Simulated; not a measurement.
BSiNH6: results and run times by method

BSiNH6 has 9 atoms, and is taken here with a charge of +1 and with spin multiplicity 2. A run at the CCSD(T)/def2-TZVPP level (188 basis functions) needed 47 s, on 4 threads of an Arm Neoverse V2.

Neighbour distances include: Si–N 1.75 Å, B–N 1.40 Å, Si–H 1.48 to 1.49 Å, N–H 1.01 Å. Single points, run with an electronic-structure code. Settings: unrestricted. Hardware for each run: 4 threads of an Arm Neoverse V2.

Method     Basis                       Energy (hartree)  Correlation energy (hartree)  Wall time  Notes
PBE-D4     def2-TZVPP (188 functions)  −372.13112        –                             4.3 s
r²SCAN-D4  def2-TZVPP (188 functions)  −372.31997        –                             8.5 s
B3LYP-D4   def2-TZVPP (188 functions)  −372.43812        –                             6.5 s
PBE0-D4    def2-TZVPP (188 functions)  −372.16788        –                             5.5 s
ωB97M-V    def2-TZVPP (188 functions)  −372.31768        –                             16 s
B2PLYP     def2-TZVPP (188 functions)  −372.19576        –                             5.5 s      7 frozen orbitals
MP2        def2-QZVPP (364 functions)  −371.73161        −0.41228                      12 s       7 frozen orbitals
CCSD(T)    def2-TZVPP (188 functions)  −371.75951        −0.45388                      47 s       7 frozen orbitals

No ratio to PBE-D4/def2-TZVPP is drawn for the higher levels, because of different settings or searches for a lower state.

The CCSD(T)/def2-TZVPP run was launched with:
    dft run in.yaml --threads 4 --pin off --events-out ev --progress --plain --max-ram 10444MiB

Times are wall-clock times, each measured once on a shared host, where other jobs can slow it. The program was a development build of December 2026, and later builds may differ in speed. Unless noted, its times include a search for a lower state from other starts. Results belong to these settings; their convergence is not shown here.
